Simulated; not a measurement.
# The cost of calculations on CH3F6Ge2N

CH3F6Ge2N has 13 atoms, and is taken here with a charge of −1 and with spin multiplicity 2. A run at the PBE0-D4/def2-TZVP level (362 basis functions) finished in 11 s, on one NVIDIA H100 GPU and 2 threads of an AMD EPYC 7R13 (Zen 3).

Neighbour distances: Ge–F 1.73 Å, Ge–N 1.81 to 1.82 Å, C–N 1.48 Å, C–H 1.11 Å. Single points, computed with an electronic-structure code. Settings: def2-TZVP (362 functions); unrestricted; no search from other starts. Each run used one NVIDIA H100 GPU and 2 threads of an AMD EPYC 7R13 (Zen 3).
- PBE-D4 (started from an earlier run): 10 s; energy −4847.03460 hartree
- PBE0-D4: 11 s; energy −4847.12549 hartree
- ωB97X-V (started from an earlier run): 25 s; energy −4847.69818 hartree

No ratio to PBE-D4 is drawn for PBE0-D4 or ωB97X-V, because of different settings or a start from an earlier run. The highest filled level lies above zero in at least one run, where the extra charge is then held only by the finite basis. A busy host probably lengthened the runs of PBE-D4 and PBE0-D4.

The PBE0-D4 run was launched with `dft run in.yaml --threads 2 --pin off --events-out ev --progress --plain --max-ram 32768MiB --backend cuda --devices 0, --max-vram 18GiB`.

Times are wall-clock times, each measured once on a host shared with other jobs, which makes it rough. Other jobs may have used the GPU too. The program was a development build of December 2026, and later builds may differ in speed. The results hold for the settings shown, and need not be converged.
